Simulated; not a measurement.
# Timings for Mg6O5: PBE, MP2 and more

Mg6O5 has 11 atoms, and is taken here as neutral and with spin multiplicity 1. A run at the MP2/def2-TZVP level (347 basis functions) finished in 27 s, on 4 threads of an Arm Neoverse V2, building on an earlier run. Every run below took under a minute.

Neighbour distances: Mg–Mg 2.72 to 3.47 Å, Mg–O 1.92 to 2.17 Å. Single points, computed with an electronic-structure code. Settings: def2-TZVP (347 functions); no search from other starts. Hardware for each run: 4 threads of an Arm Neoverse V2.

| Method | Energy (hartree) | Correlation energy (hartree) | HOMO–LUMO gap (eV) | Dipole (D) | Wall time | Notes |
| --- | --- | --- | --- | --- | --- | --- |
| PBE-D4 | −1576.16841 | – | 1.45 | 3.45 | 10 s | started from an earlier run; also forces |
| r²SCAN-D4 | −1576.96557 | – | 1.60 | – | 19 s | started from an earlier run |
| HF | −1572.58183 | – | – | – | 6.0 s | density fitting |
| PBE0-D4 | −1576.24496 | – | 2.46 | – | 23 s | started from an earlier run |
| r²SCANh-D4 | −1576.91919 | – | 1.99 | – | 31 s | started from an earlier run |
| ωB97X-V | −1576.92570 | – | 5.39 | – | 44 s | started from an earlier run |
| MP2 | −1575.01742 | −2.43523 | – | – | 27 s | 11 frozen orbitals; started from an earlier run |

No ratio to PBE-D4 is drawn for the higher levels, since the runs differ in settings.

The MP2 run was launched with `dft run in.yaml --threads 4 --pin off --events-out ev --progress --plain --max-ram 6963MiB`.

Times are wall-clock times, each measured once on a shared host, where other jobs can slow it. The program was a development build of December 2026, and later builds may differ in speed. The results hold for the settings shown, and need not be converged.
